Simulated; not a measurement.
# What HF and r²SCAN cost for C2H3Zn

C2H3Zn (SMILES [CH]=[CH][ZnH]) has 6 atoms, and is taken here as neutral and with spin multiplicity 2. A run at the r²SCAN-D4/def2-SVP level (74 basis functions) needed 3.9 s, on 1 thread of an Arm Neoverse V2. Every run below took under ten seconds.

Neighbour distances: Zn–C 2.37 Å, C–C 1.22 Å, Zn–H 1.66 Å, C–H 1.05 to 1.06 Å. Single points, computed with an electronic-structure code. Settings: unrestricted. Each run used 1 thread of an Arm Neoverse V2.

| Method | Basis | Energy (hartree) | Wall time | Notes |
| --- | --- | --- | --- | --- |
| r²SCAN-D4 | def2-SVP (74 functions) | −1856.87399 | 3.9 s | no search from other starts |
| HF | STO-3G (31 functions) | −1833.84472 | 5.1 s |  |

No cost ratio is given, since the runs differ in settings. ⟨S²⟩ of the unrestricted determinant reaches 2.39, against 0.75 for a pure spin state.

The r²SCAN-D4/def2-SVP run was launched with `dft run input.yaml --threads 1 --pin off --max-ram 2610MiB --events-out events.jsonl --progress --plain --runs-dir runs`.

Each time is the wall time of a single run on a shared host, where other jobs can slow it. The times of the program are those of a development build of December 2026. Unless noted, its times include a search for a lower state from other starts. The results hold for the settings shown, and need not be converged.
